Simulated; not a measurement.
# CH4FGaO: results and run times by method

CH4FGaO has 8 atoms, and is taken here as neutral and with spin multiplicity 1. A run at the CCSD(T)/def2-TZVPP level (197 basis functions) took 2.1 min, on 2 threads of an Arm Neoverse V1. Every run below took under five minutes.

Neighbour distances include: Ga–F 2.22 Å, Ga–O 1.87 Å, C–F 1.48 Å, C–O 1.33 Å. Single points, computed with an electronic-structure code. Each one ran with 2 threads of an Arm Neoverse V1.

| Method | Basis | Energy (hartree) | Correlation energy (hartree) | HOMO–LUMO gap (eV) | Dipole (D) | Wall time | Notes |
| --- | --- | --- | --- | --- | --- | --- | --- |
| LDA | def2-TZVPP (197 functions) | −2135.95025 | – | 4.20 | – | 1.4 s |  |
| revPBE-D4 | def2-TZVPP (197 functions) | −2140.33159 | – | 4.47 | – | 2.5 s |  |
| B97M-V | def2-TZVPP (197 functions) | −2140.10529 | – | 4.98 | – | 14 s |  |
| r²SCAN-D4 | def2-TZVPP (197 functions) | −2140.42022 | – | 5.09 | 0.52 | 6.5 s | also forces |
| BHLYP-D4 | def2-TZVPP (197 functions) | −2140.41124 | – | 9.03 | – | 3.7 s |  |
| HSE06-D4 | def2-TZVPP (197 functions) | −2140.04412 | – | 6.01 | – | 3.8 s |  |
| PBE0-D4 | def2-TZVPP (197 functions) | −2140.05481 | – | 6.79 | – | 3.6 s |  |
| B2PLYP | def2-TZVPP (197 functions) | −2140.02783 | – | – | – | 6.5 s | 12 frozen orbitals |
| MP2 | def2-QZVPP (380 functions) | −2139.08677 | −1.18899 | – | – | 25 s | 12 frozen orbitals |
| RPA@PBE | def2-TZVPP (197 functions) | −2139.16222 | −1.38777 | – | – | 6.0 s | 12 frozen orbitals |
| CCSD(T) | def2-TZVPP (197 functions) | −2138.78138 | −0.93406 | – | – | 2.1 min | 12 frozen orbitals |

At the same numerical settings on the same kind of machine, B2PLYP/def2-TZVPP took about 4.5 times as long as LDA/def2-TZVPP, RPA@PBE/def2-TZVPP about 4.1 times and CCSD(T)/def2-TZVPP about 86 times. No ratio to LDA/def2-TZVPP is drawn for r²SCAN-D4/def2-TZVPP or MP2/def2-QZVPP, since the runs differ in settings.

The CCSD(T)/def2-TZVPP run was launched with `dft run in.yaml --threads 2 --pin off --events-out ev --progress --plain --max-ram 4352MiB`.

Times are wall-clock times, each measured once on a host shared with other jobs, which makes it rough. The program was a development build of December 2026, and later builds may differ in speed. Unless noted, its times include a search for a lower state from other starts. The results hold for the settings shown, and need not be converged.
